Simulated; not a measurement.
# How long does PBE0 take for Cd12H32S12?

Cd12H32S12 has 56 atoms, and is taken here with a charge of +1 and with spin multiplicity 2. A run at the PBE0-D4/def2-TZVP level (1116 basis functions) took 38 s, on one NVIDIA H100 GPU and 11 threads of an AMD EPYC 7R13 (Zen 3).

Neighbour distances include: Cd–Cd 3.32 to 3.52 Å, Cd–S 2.49 to 2.97 Å, Cd–H 1.69 to 1.97 Å, S–H 1.36 to 1.43 Å. No bond of normal length joins Cd12H26S12, H2, H2 and H2, which come within 2.53 Å. Single points, run with an electronic-structure code. Settings: def2-TZVP (1116 functions); unrestricted; no search from other starts; density fitting; core potential. Each one ran with one NVIDIA H100 GPU and 11 threads of an AMD EPYC 7R13 (Zen 3).
- PBE-D4 (started from an earlier run): 24 s; energy −6808.95506 hartree
- PBE0-D4: 38 s; energy −6809.23391 hartree
- ωB97X-V (started from an earlier run): 69 s; energy −6809.86051 hartree

No ratio to PBE-D4 is drawn for PBE0-D4 or ωB97X-V, because of different settings or a start from an earlier run.

The PBE0-D4 run was launched with `dft run in.yaml --threads 11 --pin off --events-out ev --progress --plain --max-ram 174080MiB --backend cuda --devices 0, --max-vram 75GiB`.

Each time is the wall time of a single run on a host shared with other jobs, which makes it rough. The times of the program are those of a development build of December 2026. Results belong to these settings; their convergence is not shown here.
